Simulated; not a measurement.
# The cost of calculations on Ag20Sn

The system is a slab of composition Ag20Sn. A relaxation of the atoms at the r²SCAN level (21 atoms, 10×10×1 k mesh) took 95 s, on 8 threads of an AMD EPYC 9R45 (Zen 5). Every run below took under ten minutes.

Starting cell: 21 atoms, edges of 5.004, 5.004 and 31.154 Å, angles of 90°, 90° and 60°. Relaxations of the atoms, run with an electronic-structure code. Further output: fields on a grid. Settings: a 10×10×1 k mesh; no spin polarisation.

| Method | Basis | Gap (eV) | Wall time | Hardware |
| --- | --- | --- | --- | --- |
| LDA | PAW, 420 eV | none | 8.2 min | 8 threads, AMD EPYC (Zen 3) |
| PBE | PAW, 420 eV | none | 1.9 min | 8 threads, Intel Xeon Platinum 8375C (Ice Lake) |
| r²SCAN | PAW, 500 eV | none | 95 s | 8 threads, AMD EPYC 9R45 (Zen 5) |

No ratio to PBE is drawn for r²SCAN, since the runs differ in hardware and settings.

The r²SCAN run was launched with `dft run input.yaml --threads 8 --pin off --max-ram 30720MiB --backend cpu --events-out ev --progress --plain --runs-dir out`.

Each time is the wall time of a single run on a shared host, where other jobs can slow it. The program was a development build of December 2026, and later builds may differ in speed. Results belong to these settings; their convergence is not shown here.
